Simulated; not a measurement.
The cost of calculations on Si2NH4ClF2

Si2NH4ClF2 (SMILES F[SiH2]N[SiH](F)Cl) has 10 atoms, and is taken here as neutral and with spin multiplicity 1. A run at the r²SCAN-D4/def2-SVP level (116 basis functions) finished in 3.0 s, on 2 threads of an Arm Neoverse V2. Every run below took under ten seconds.

Neighbour distances include: Si–Cl 1.99 Å, Si–F 1.61 Å, Si–N 1.71 to 1.73 Å, Si–H 1.45 Å. Single points, run with an electronic-structure code. Each one ran with 2 threads of an Arm Neoverse V2.

Method     Basis                     Energy (hartree)  HOMO–LUMO gap (eV)  Wall time  Notes
r²SCAN-D4  def2-SVP (116 functions)  −1295.53127       6.85                3.0 s      no search from other starts
HF         STO-3G (46 functions)     −1278.07624       –                   0.24 s

No ratio is drawn from the two times, since the runs differ in settings.

The r²SCAN-D4/def2-SVP run was launched with:
    dft run input.yaml --threads 2 --pin off --max-ram 4350MiB --events-out events.jsonl --progress --plain --runs-dir runs

Each time is the wall time of a single run on a host shared with other jobs, which makes it rough. The program was a development build of December 2026, and later builds may differ in speed. Unless noted, its times include a search for a lower state from other starts. Results belong to these settings; their convergence is not shown here.
